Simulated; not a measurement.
# How long does r²SCAN take for CBFO2?

CBFO2 (SMILES O=BO[C]F) has 5 atoms, and is taken here as neutral and with spin multiplicity 1. A run at the r²SCAN-D4/def2-SVP level (70 basis functions) took 2.4 s, on 1 thread of an Intel Xeon at 2.5 GHz (Skylake/Cascade Lake).

Neighbour distances: C–F 1.34 Å, C–O 1.27 Å, B–O 1.19 to 1.33 Å. Single points, computed with an electronic-structure code. Each run used 1 thread of an Intel Xeon at 2.5 GHz (Skylake/Cascade Lake).
- r²SCAN-D4 (def2-SVP, 70 functions; no search from other starts): 2.4 s; energy −312.83357 hartree
- HF (STO-3G, 25 functions): 0.37 s; energy −307.50248 hartree

No ratio is drawn from the two times, since the runs differ in settings.

The r²SCAN-D4/def2-SVP run was launched with `dft run input.yaml --threads 1 --pin off --max-ram 2610MiB --events-out events.jsonl --progress --plain --runs-dir runs`.

Each time is the wall time of a single run on a shared host, where other jobs can slow it. The program was a development build of December 2026, and later builds may differ in speed. Unless noted, its times include a search for a lower state from other starts. The results hold for the settings shown, and need not be converged.
